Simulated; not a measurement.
# C2H5FS2 at 8 levels of theory: results, times and hardware

C2H5FS2 (SMILES CC(F)(S)S) has 10 atoms, and is taken here as neutral and with spin multiplicity 1. A run at the CCSD(T)/def2-TZVPP level (247 basis functions) took 98 s, on 4 threads of an Intel Xeon Platinum 8259CL (Cascade Lake). Every run below took under five minutes.

Neighbour distances include: C–S 1.81 to 1.83 Å, C–F 1.38 Å, C–C 1.51 Å, S–H 1.34 to 1.35 Å. Single points, run with an electronic-structure code. Each run used 4 threads of an Intel Xeon Platinum 8259CL (Cascade Lake).

| Method | Basis | Energy (hartree) | Correlation energy (hartree) | HOMO–LUMO gap (eV) | Dipole (D) | Wall time | Notes |
| --- | --- | --- | --- | --- | --- | --- | --- |
| PBE-D4 | def2-TZVPP (247 functions) | −975.00684 | – | 4.88 | 2.52 | 2.9 s | also forces |
| r²SCAN-D4 | def2-TZVPP (247 functions) | −975.40006 | – | 5.41 | 2.66 | 4.9 s | also forces |
| PBE0-D4 | def2-TZVPP (247 functions) | −975.07987 | – | 7.15 | – | 3.6 s |  |
| ωB97M-V | def2-TZVPP (247 functions) | −975.43213 | – | 11.34 | 2.60 | 12 s | also forces |
| ωB97X-V | def2-TZVPP (247 functions) | −975.36600 | – | 11.73 | – | 8.5 s |  |
| B2PLYP | def2-TZVPP (247 functions) | −975.15759 | – | – | – | 7.0 s | 13 frozen orbitals |
| MP2 | def2-QZVPP (461 functions) | −974.29113 | −1.02949 | – | – | 26 s | 13 frozen orbitals |
| CCSD(T) | def2-TZVPP (247 functions) | −974.27326 | −1.04219 | – | – | 98 s | 13 frozen orbitals |

On like hardware and at like settings, r²SCAN-D4/def2-TZVPP took about 1.7 times as long as PBE-D4/def2-TZVPP, and ωB97M-V/def2-TZVPP about 4.0 times. No ratio to PBE-D4/def2-TZVPP is drawn for the other higher levels, since the runs differ in settings.

The CCSD(T)/def2-TZVPP run was launched with `dft run in.yaml --threads 4 --pin off --events-out ev --progress --plain --max-ram 10444MiB`.

Each time is the wall time of a single run on a shared host, where other jobs can slow it. The times of the program are those of a development build of December 2026. Unless noted, its times include a search for a lower state from other starts. Results belong to these settings; their convergence is not shown here.
